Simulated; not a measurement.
# What HF and r²SCAN cost for CH2AlCl2F

CH2AlCl2F has 7 atoms, and is taken here as neutral and with spin multiplicity 1. A run at the r²SCAN-D4/def2-SVP level (92 basis functions) took 5.7 s, on 1 thread of an AMD EPYC (Zen 3). Every run below took under ten seconds.

Neighbour distances include: Al–Cl 2.04 to 2.27 Å, C–Cl 1.97 Å, Al–C 1.89 Å, F–H 0.94 Å. No bond of normal length joins CHAlCl2 and HF, which come within 2.61 Å. Single points, run with an electronic-structure code. Each run used 1 thread of an AMD EPYC (Zen 3).

| Method | Basis | Energy (hartree) | Wall time | Notes |
| --- | --- | --- | --- | --- |
| r²SCAN-D4 | def2-SVP (92 functions) | −1301.32706 | 5.7 s | no search from other starts |
| HF | STO-3G (39 functions) | −1284.71320 | 1.0 s |  |

No ratio is drawn from the two times, since the runs differ in settings.

The r²SCAN-D4/def2-SVP run was launched with `dft run input.yaml --threads 1 --pin off --max-ram 2610MiB --events-out events.jsonl --progress --plain --runs-dir runs`.

Times are wall-clock times, each measured once on a host shared with other jobs, which makes it rough. The times of the program are those of a development build of December 2026. Unless noted, its times include a search for a lower state from other starts. Results belong to these settings; their convergence is not shown here.
